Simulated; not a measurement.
# How long does HSE06 take for Si15C15F?

The system is a supercell of composition Si15C15F with a charge of +2 per cell. A run at the HSE06 level (31 atoms, 1×1×1 shifted k mesh) took 29 s, on one NVIDIA H100 GPU and 2 threads of an AMD EPYC 7R13 (Zen 3), building on an earlier run.

Cell: 31 atoms, edges of 7.586 Å, angles of 109.5°, 10.84 Å³ per atom. Single points with forces, computed with an electronic-structure code. Settings: a 1×1×1 shifted k mesh; spin-polarised; total moment held. Hardware for each run: one NVIDIA H100 GPU and 2 threads of an AMD EPYC 7R13 (Zen 3).

| Method | Basis | Gap (eV) | Largest force (eV/Å) | Net moment (μB) | Wall time | Notes |
| --- | --- | --- | --- | --- | --- | --- |
| PBE | PAW (an earlier set), 550 eV | 0.58 | 0.025 | 1.00 | 10 s |  |
| r²SCAN | PAW (an earlier set), 500 eV | 1.26 | 0.166 | 1.00 | 8.6 s |  |
| HSE06 | PAW (an earlier set), 420 eV | 1.95 | 0.215 | 1.00 | 29 s | started from an earlier run; also populations, field gradients and analysis of states |

No ratio to PBE is drawn for r²SCAN or HSE06, since the runs differ in settings.

Each time is the wall time of a single run on a shared host, where other jobs can slow it. Other jobs may have used the GPU too. The program was a development build of December 2026, and later builds may differ in speed. With spin, its times can include a search for a lower state. Gaps lie between the cell's highest filled and lowest empty level on the k mesh. The 1×1×1 mesh is coarse, and a denser one would cost more. Results belong to these settings; their convergence is not shown here.
